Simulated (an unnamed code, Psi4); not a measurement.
# CH5FNSi at 4 levels of theory: results, times and hardware

CH5FNSi (SMILES CN[SiH]F) has 9 atoms, and is taken here as neutral and with spin multiplicity 2. A run at the CCSD(T)/def2-SVP level (85 basis functions) finished in 6.9 s in the unnamed code, on 2 threads of an Intel Xeon 6975P-C (Granite Rapids).

Neighbour distances include: Si–F 1.66 Å, Si–N 1.75 Å, C–N 1.46 Å, Si–H 1.52 Å. Single points, computed with the unnamed code. Settings: unrestricted. Hardware for each run: 2 threads of an Intel Xeon 6975P-C (Granite Rapids).
- MP2 (def2-TZVPP, 205 functions; 8 frozen orbitals): 2.8 s; energy −484.47396 hartree, correlation energy −0.74098 hartree
- CCSD(T) (def2-SVP, 85 functions; 8 frozen orbitals): 6.9 s; energy −484.01811 hartree, correlation energy −0.63305 hartree

No ratio is drawn from the two times, since the runs differ in settings.

Another geometry was used too. Neighbour distances include: Si–F 1.61 Å, Si–N 1.69 Å, C–N 1.45 Å, Si–H 1.48 Å. Single point, computed with Psi4 1.11. Settings: def2-TZVP (160 functions); unrestricted; density fitting. B3LYP-D3(BJ) result: energy −485.36061 hartree, dipole 2.18 D.

Another geometry was used too. Neighbour distances include: Si–F 1.63 Å, Si–N 1.71 Å, C–N 1.44 Å, Si–H 1.45 Å. Single point, computed with the unnamed code. Settings: def2-SVP (85 functions); unrestricted; no search from other starts. r²SCAN-D4 took 1.2 s on 2 threads of an Intel Xeon 6975P-C (Granite Rapids). Result: energy −484.85373 hartree.

The CCSD(T)/def2-SVP run was launched with `dft run input.yaml --threads 2 --pin off --max-ram 4350MiB --events-out events.jsonl --progress --plain --runs-dir runs`.

Times are wall-clock times, each measured once on a host shared with other jobs, which makes it rough. The unnamed code was a development build of December 2026, and later builds may differ in speed. Unless noted, its times include a search for a lower state from other starts. Results belong to these settings; their convergence is not shown here.
